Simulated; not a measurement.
# C5H4FNO at 2 levels of theory: results, times and hardware

C5H4FNO (SMILES [O-][n+]1ccccc1F) has 12 atoms, and is taken here as neutral and with spin multiplicity 1. A run at the r²SCAN-D4/def2-SVP level (132 basis functions) finished in 1.7 s, on 4 threads of an Arm Neoverse V1. Every run below took under ten seconds.

Neighbour distances include: C–F 1.33 Å, N–O 1.25 Å, C–N 1.36 Å, C–C 1.37 to 1.39 Å. Single points, run with an electronic-structure code. Hardware for each run: 4 threads of an Arm Neoverse V1.
- r²SCAN-D4 (def2-SVP, 132 functions; no search from other starts): 1.7 s; energy −422.15014 hartree
- HF (STO-3G, 44 functions): 0.18 s; energy −414.82633 hartree

No cost ratio is given, since the runs differ in settings.

The r²SCAN-D4/def2-SVP run was launched with `dft run input.yaml --threads 4 --pin off --max-ram 7830MiB --events-out events.jsonl --progress --plain --runs-dir runs`.

Times are wall-clock times, each measured once on a host shared with other jobs, which makes it rough. The program was a development build of December 2026, and later builds may differ in speed. Unless noted, its times include a search for a lower state from other starts. The results hold for the settings shown, and need not be converged.
